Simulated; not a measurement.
ScAg4 at 2 levels of theory: results, times and hardware

The system is a crystal of composition ScAg4. A run at the r²SCAN level (10 atoms, 6×6×4 k mesh) needed 36 s, on 1 thread of an Intel Xeon Platinum 8488C (Sapphire Rapids). Every run below took under a minute.

Cell: 10 atoms, space group P6/mmm, edges of 5.494, 5.494 and 7.522 Å, angles of 90°, 90° and 120°, 19.67 Å³ per atom. Single points with forces and stress, computed with an electronic-structure code. Settings: a 6×6×4 k mesh; no spin polarisation. Each one ran with 1 thread of an Intel Xeon Platinum 8488C (Sapphire Rapids).

Method  Basis        Gap (eV)  Pressure (GPa)  Largest force (eV/Å)  Wall time
PBE     PAW, 420 eV  none      0.0             0.000                 14 s
r²SCAN  PAW, 500 eV  none      −2.5            0.029                 36 s

No cost ratio is given, since the runs differ in settings.

The r²SCAN run was launched with:
    dft run input.yaml --threads 1 --pin off --max-ram 2560MiB --backend cpu --events-out ev --progress --plain --runs-dir out

Each time is the wall time of a single run on a shared host, where other jobs can slow it. The program was a development build of December 2026, and later builds may differ in speed. Results belong to these settings; their convergence is not shown here.
